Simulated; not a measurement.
# Timings for Si46C48As: PBEsol and HSE06

The system is a supercell of composition Si46C48As. A run at the HSE06 level (95 atoms, 1×1×1 shifted k mesh) needed 57 s, on one NVIDIA H100 GPU and 4 threads of an AMD EPYC 7R13 (Zen 3). Every run below took under a minute.

Cell: 95 atoms, edges of 9.234, 10.663 and 10.076 Å, angles of 90°, 10.44 Å³ per atom. Single point with forces, populations and analysis of states, run with an electronic-structure code. Settings: plane waves to 420 eV with PAW; a 1×1×1 shifted k mesh; spin-polarised; symmetry off. HSE06 took 57 s on one NVIDIA H100 GPU and 4 threads of an AMD EPYC 7R13 (Zen 3). Result: largest force 0.376 eV/Å.

At one k point in this cell, the results of HSE06 may be off.

Starting cell: 95 atoms, edges of 9.234, 10.663 and 10.076 Å, angles of 90°, 10.44 Å³ per atom. Its atoms' positions may differ from those above. Relaxation of the atoms, computed with an electronic-structure code. Further output: populations and fields on a grid. Settings: plane waves to 420 eV with PAW; a 1×1×1 shifted k mesh; spin-polarised; symmetry off. PBEsol took 26 s on one NVIDIA H100 GPU and 4 threads of an AMD EPYC 7R13 (Zen 3). Result: gap 0.49 eV, net moment 1.00 μB.

The HSE06 run was launched with `dft run in.yaml --threads 4 --pin off --max-ram 42750MiB --runs-dir r --events-out ev --progress --plain --backend cuda --devices 0, --max-vram 37GiB`.

Times are wall-clock times, each measured once on a host shared with other jobs, which makes it rough. Other jobs may have used the GPU too. The program was a development build of December 2026, and later builds may differ in speed. With spin, its times can include a search for a lower state. Gaps lie between the cell's highest filled and lowest empty level on the k mesh. Some runs may not have reached the lowest state. The results hold for the settings shown, and need not be converged.
